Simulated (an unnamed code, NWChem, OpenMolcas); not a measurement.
The cost of calculations on Si2H3OF

Si2H3OF (SMILES F[Si]O[SiH3]) has 7 atoms, and is taken here as neutral and with spin multiplicity 1. A run at the CCSD(T)/def2-SVPD level (118 basis functions) finished in 44 s in the unnamed code, on 1 thread of an Arm Neoverse V2.

Neighbour distances: Si–F 1.62 Å, Si–O 1.63 to 1.66 Å, Si–H 1.48 Å. Single points, run with the unnamed code. Settings: def2-SVPD (118 functions). Hardware for each run: 1 thread of an Arm Neoverse V2.

Method   Energy (hartree)  Correlation energy (hartree)  HOMO–LUMO gap (eV)  Wall time  Notes
BLYP     −755.63290        –                             4.05                9.0 s
PBE      −755.17577        –                             4.03                8.1 s
r²SCAN   −755.51805        –                             4.33                17 s
HF       −753.72020        –                             11.76               4.8 s
B3LYP    −755.69900        –                             5.64                11 s
PBE0     −755.22980        –                             6.01                9.9 s
ωB97M-V  −755.57306        –                             10.27               73 s
B2PLYP   −755.27701        –                             –                   14 s       12 frozen orbitals
MP2      −754.29377        −0.57357                      –                   6.0 s      12 frozen orbitals
CCSD(T)  −754.34525        −0.62505                      –                   44 s       12 frozen orbitals

With matching settings and hardware, r²SCAN took about 2.1 times as long as PBE, ωB97M-V about 9.0 times and B2PLYP about 1.8 times. No ratio to PBE is drawn for MP2 or CCSD(T), since the runs differ in settings. MP2 gives 92 % of the correlation energy of CCSD(T).

The geometry is the same as above. Single points, run with OpenMolcas 26.06. Settings: def2-SVPD (118 functions). Hardware for each run: 1 thread of an Intel Xeon 6975P-C (Granite Rapids).

Method   Energy (hartree)  Correlation energy (hartree)  HOMO–LUMO gap (eV)  Dipole (D)  Notes
PBE      −755.17577        –                             4.03                1.03        also forces
r²SCAN   −755.51806        –                             4.33                1.08        also forces
HF       −753.72020        –                             11.76               1.14        also forces
B3LYP    −755.69900        –                             5.64                1.05        also forces
B2PLYP   −755.27701        –                             –                   –           12 frozen orbitals
MP2      −754.29377        −0.57357                      –                   –           12 frozen orbitals
CCSD(T)  −754.34525        −0.62505                      –                   –           12 frozen orbitals; Cholesky decomposition

The geometry is the same as above. Single points with forces, computed with NWChem 7.3.0. Settings: def2-SVPD (118 functions). Each one ran with 1 thread of an AMD EPYC 7571.

Method  Energy (hartree)  Correlation energy (hartree)  HOMO–LUMO gap (eV)  Dipole (D)  Notes
PBE     −755.17577        –                             –                   –
HF      −753.72020        –                             11.76               1.14
B3LYP   −755.69900        –                             5.64                1.05
MP2     −754.29377        −0.57357                      –                   –           12 frozen orbitals

With matching settings and hardware, B3LYP took about as long as PBE. No ratio to PBE is drawn for MP2, since the runs differ in settings.

The CCSD(T) (unnamed code) run was launched with:
    dft run in.yaml --threads 1 --pin off --max-ram 3480MiB --events-out events.jsonl --progress --plain --runs-dir runs

Each time is the wall time of a single run on a shared host, where other jobs can slow it. The times of the unnamed code are those of a development build of December 2026. Unless noted, its times include a search for a lower state from other starts. The results hold for the settings shown, and need not be converged.
